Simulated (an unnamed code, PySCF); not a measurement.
# How long does CCSD(T) take for C3H7?

C3H7 (SMILES [CH2-]CC) has 10 atoms, and is taken here with a charge of −1 and with spin multiplicity 1. A run at the CCSD(T)/def2-TZVPPD level (230 basis functions) needed 2.2 min in the unnamed code, on 2 threads of an AMD EPYC 9B45 (Zen 5).

Neighbour distances: C–C 1.51 to 1.53 Å, C–H 1.10 to 1.12 Å. Single points, run with the unnamed code. Settings: def2-TZVPPD (230 functions). Each one ran with 2 threads of an AMD EPYC 9B45 (Zen 5).

| Method | Energy (hartree) | Correlation energy (hartree) | HOMO–LUMO gap (eV) | Wall time | Notes |
| --- | --- | --- | --- | --- | --- |
| PBE-D4 | −118.33890 | – | – | 1.4 s |  |
| r²SCAN-D4 | −118.42491 | – | – | 1.8 s |  |
| B3LYP-D4 | −118.52663 | – | – | 1.5 s |  |
| PBE0-D4 | −118.35540 | – | 2.63 | 1.2 s |  |
| ωB97M-V | −118.42446 | – | – | 4.1 s |  |
| CCSD(T) | −118.23684 | −0.62233 | – | 2.2 min | 3 frozen orbitals |

At the same numerical settings on the same kind of machine, r²SCAN-D4 took about 1.3 times as long as PBE-D4, ωB97M-V about 3.0 times and CCSD(T) about 99 times. The highest filled level lies above zero in at least one run, where the extra charge is then held only by the finite basis.

Another geometry was used too. Neighbour distances: C–C 1.50 to 1.55 Å, C–H 1.10 to 1.12 Å. Single points, computed with PySCF 2.14.0 (with in-house routines). Settings: ma-def2-TZVP (147 functions); density fitting. Each run used 1 thread of an Arm Neoverse V1.

| Method | Energy (hartree) | HOMO–LUMO gap (eV) |
| --- | --- | --- |
| PBE-D3(BJ) | −118.34186 | 1.02 |
| M06-L | −118.48084 | 1.47 |
| HF | −117.61331 | 5.23 |
| PBE0-D3(BJ) | −118.35613 | 2.08 |

The highest filled level lies above zero in at least one run, where the extra charge is then held only by the finite basis.

The CCSD(T)/def2-TZVPPD run was launched with `dft run in.yaml --threads 2 --pin off --events-out ev --progress --plain --max-ram 4352MiB`.

Times are wall-clock times, each measured once on a shared host, where other jobs can slow it. The unnamed code was a development build of December 2026, and later builds may differ in speed. Unless noted, its times include a search for a lower state from other starts. The results hold for the settings shown, and need not be converged.
